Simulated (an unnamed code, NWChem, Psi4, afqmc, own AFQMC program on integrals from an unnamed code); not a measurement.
# The cost of calculations on HF2

HF2 has 3 atoms, and is taken here with a charge of −1 and with spin multiplicity 1.

No bond of normal length joins F, H and F, which come within 1.14 Å. Single points, run with the unnamed code.

| Method | Basis | Energy (hartree) | Correlation energy (hartree) | Wall time | Hardware | Notes |
| --- | --- | --- | --- | --- | --- | --- |
| BLYP | STO-3G (11 functions) | −197.01557 | – | 0.44 s | 1 thread, Arm Neoverse V1 |  |
| PBE | STO-3G (11 functions) | −196.89002 | – | 0.44 s | 1 thread, Arm Neoverse V1 |  |
| r²SCAN | STO-3G (11 functions) | −197.05006 | – | 1.2 s | 1 thread, Arm Neoverse V1 |  |
| HF | STO-3G (11 functions) | −196.35800 | – | 0.06 s | 1 thread, Arm Neoverse V1 |  |
| HSE06 | STO-3G (11 functions) | −196.93424 | – | 0.62 s | 1 thread, Arm Neoverse V1 |  |
| PBE0 | STO-3G (11 functions) | −196.94093 | – | 0.44 s | 1 thread, Arm Neoverse V1 |  |
| ωB97M-V | STO-3G (11 functions) | −197.09424 | – | 5.7 s | 1 thread, Arm Neoverse V1 |  |
| B2PLYP | STO-3G (11 functions) | −196.86615 | – | 0.54 s | 1 thread, Arm Neoverse V1 | 2 frozen orbitals |
| MP2 | STO-3G (11 functions) | −196.38020 | −0.02220 | 0.06 s | 1 thread, Arm Neoverse V1 | 2 frozen orbitals |
| RPA@PBE | STO-3G (11 functions) | −196.41597 | −0.06637 | 0.56 s | 1 thread, Arm Neoverse V1 | 2 frozen orbitals |
| CCSD(T) | STO-3G (11 functions) | −196.38660 | −0.02861 | 0.08 s | 1 thread, Arm Neoverse V1 | 2 frozen orbitals |
| CCSD(T) | pcseg-1 (33 functions) | −199.83737 | −0.40828 | 0.62 s | 1 thread, Intel Xeon at 2.5 GHz (Skylake/Cascade Lake) | 2 frozen orbitals |
| CCSDT | STO-3G (11 functions) | −196.38660 | −0.02861 | 0.10 s | 1 thread, Arm Neoverse V1 | 2 frozen orbitals |
| CCSDT(Q) | STO-3G (11 functions) | −196.38660 | −0.02861 | 0.12 s | 1 thread, Arm Neoverse V1 | 2 frozen orbitals |
| CCSDTQ | STO-3G (11 functions) | −196.38660 | −0.02861 | 2.2 s | 1 thread, Arm Neoverse V1 | 2 frozen orbitals |
| full CI | STO-3G (11 functions) | −196.38660 | – | 0.06 s | 1 thread, Arm Neoverse V1 | 2 frozen orbitals |

At the same numerical settings on the same kind of machine, ωB97M-V/STO-3G took about 4.8 times as long as r²SCAN/STO-3G. No ratio to r²SCAN/STO-3G is drawn for the other higher levels, because of different hardware or settings or a very short run.

No bond of normal length joins F, H and F, which come within 1.14 Å. Single point, computed with afqmc (an in-house AFQMC program). Settings: def2-TZVPD (89 functions); 16 correlated electrons; integrals made beforehand. AFQMC/CISD (phaseless, with the CISD trial state; statistical error 0.22 millihartree) result: energy −200.16174 hartree.

No bond of normal length joins F, H and F, which come within 1.14 Å. Single points, computed with Psi4 1.11.

| Method | Basis | Energy (hartree) | Correlation energy (hartree) | HOMO–LUMO gap (eV) | Notes |
| --- | --- | --- | --- | --- | --- |
| revPBE | cc-pVTZ (74 functions) | −200.34622 | – | 9.31 |  |
| M06-L | cc-pVTZ (74 functions) | −200.37284 | – | 10.53 | also forces |
| PBE0 | cc-pVTZ (74 functions) | −200.22630 | – | 12.38 | also forces |
| B2PLYP | cc-pVTZ (74 functions) | −200.31444 | – | – | 2 frozen orbitals; density fitting for correlation |
| MP2 | aug-cc-pwCVTZ (141 functions) | −248.20367 | −0.59401 | – | 2 frozen orbitals; sfX2C; density fitting; density fitting for correlation |
| MP4 | cc-pV(T+d)Z (74 functions) | −200.29137 | −0.56919 | – | 2 frozen orbitals; sfX2C; density fitting |

The highest filled level lies above zero in at least one run, where the extra charge is then held only by the finite basis.

The geometry is the same as just above. Single points, computed with NWChem 7.3.0.

| Method | Basis | Energy (hartree) | Correlation energy (hartree) | HOMO–LUMO gap (eV) | Notes |
| --- | --- | --- | --- | --- | --- |
| PBE | cc-pVQZ (140 functions) | −200.26102 | – | – | also forces |
| r²SCAN | jorge-DZP-DKH (35 functions) | −200.48287 | – | 11.43 | DKH2; also forces |
| PBE0 | def2-SVP (33 functions) | −199.95938 | – | 13.58 | also forces |
| MP2 | 6-31G* (30 functions) | −199.80713 | −0.36389 | – | 2 frozen orbitals |
| CISD | pc-0 (20 functions) | −198.97431 | −0.18429 | – | 2 frozen orbitals |
| CCSD(T) | pcseg-1 (33 functions) | −199.83737 | −0.40829 | – | 2 frozen orbitals |

No ratio to PBE/cc-pVQZ is drawn for the higher levels, since the runs differ in hardware or settings.

The AFQMC/CISD/def2-TZVPD run was launched with `afqmc ham --method phaseless --trial cisd --walkers 4000 --populations 20 --least-time 60 --time-step 0.005 --steps-per-block 50 --equilibration-blocks 28 --max-blocks 4000 --target-error 0.00024 --factor-cut 1e-05 --seed 8862 --release-times 0.24,0.51,0.99,1.5 --release-step 0.03 --release-every 4 --taylor-order 6`.

Times are wall-clock times, each measured once on a host shared with other jobs, which makes it rough. The times of the unnamed code are those of a development build of December 2026. Unless noted, its times include a search for a lower state from other starts. Results belong to these settings; their convergence is not shown here.
